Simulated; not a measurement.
# C4H5Ga at 2 levels of theory: results, times and hardware

C4H5Ga has 10 atoms, and is taken here as neutral and with spin multiplicity 1. A run at the r²SCAN-D4/def2-SVP level (113 basis functions) needed 1.4 s, on 2 threads of an Intel Xeon Platinum 8488C (Sapphire Rapids). Every run below took under ten seconds.

Neighbour distances: Ga–C 2.16 Å, C–C 1.38 to 1.67 Å, C–H 1.09 Å. Single points, run with an electronic-structure code. Hardware for each run: 2 threads of an Intel Xeon Platinum 8488C (Sapphire Rapids).
- r²SCAN-D4 (def2-SVP, 113 functions; no search from other starts): 1.4 s; energy −2079.71370 hartree
- HF (STO-3G, 43 functions): 0.64 s; energy −2053.21076 hartree

No ratio is drawn from the two times, since the runs differ in settings.

The r²SCAN-D4/def2-SVP run was launched with `dft run input.yaml --threads 2 --pin off --max-ram 4350MiB --events-out events.jsonl --progress --plain --runs-dir runs`.

Times are wall-clock times, each measured once on a host shared with other jobs, which makes it rough. The times of the program are those of a development build of December 2026. Unless noted, its times include a search for a lower state from other starts. Results belong to these settings; their convergence is not shown here.
